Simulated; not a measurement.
How long does r²SCAN take for C2H9Si2?

C2H9Si2 (SMILES [SiH3][CH+]C[SiH3]) has 13 atoms, and is taken here with a charge of +1 and with spin multiplicity 1. A run at the r²SCAN-D4/def2-SVP level (109 basis functions) finished in 1.6 s, on 2 threads of an AMD EPYC 7R43 (Zen 3).

Neighbour distances: Si–C 1.92 to 2.17 Å, C–C 1.36 Å, Si–H 1.46 Å, C–H 1.08 Å. Single points, computed with an electronic-structure code. Each run used 2 threads of an AMD EPYC 7R43 (Zen 3).

Method     Basis                     Energy (hartree)  Wall time  Notes
r²SCAN-D4  def2-SVP (109 functions)  −659.92902        1.6 s      no search from other starts
HF         STO-3G (37 functions)     −651.03747        0.18 s

No ratio is drawn from the two times, since the runs differ in settings.

The r²SCAN-D4/def2-SVP run was launched with:
    dft run input.yaml --threads 2 --pin off --max-ram 4350MiB --events-out events.jsonl --progress --plain --runs-dir runs

Each time is the wall time of a single run on a shared host, where other jobs can slow it. The program was a development build of December 2026, and later builds may differ in speed. Unless noted, its times include a search for a lower state from other starts. Results belong to these settings; their convergence is not shown here.
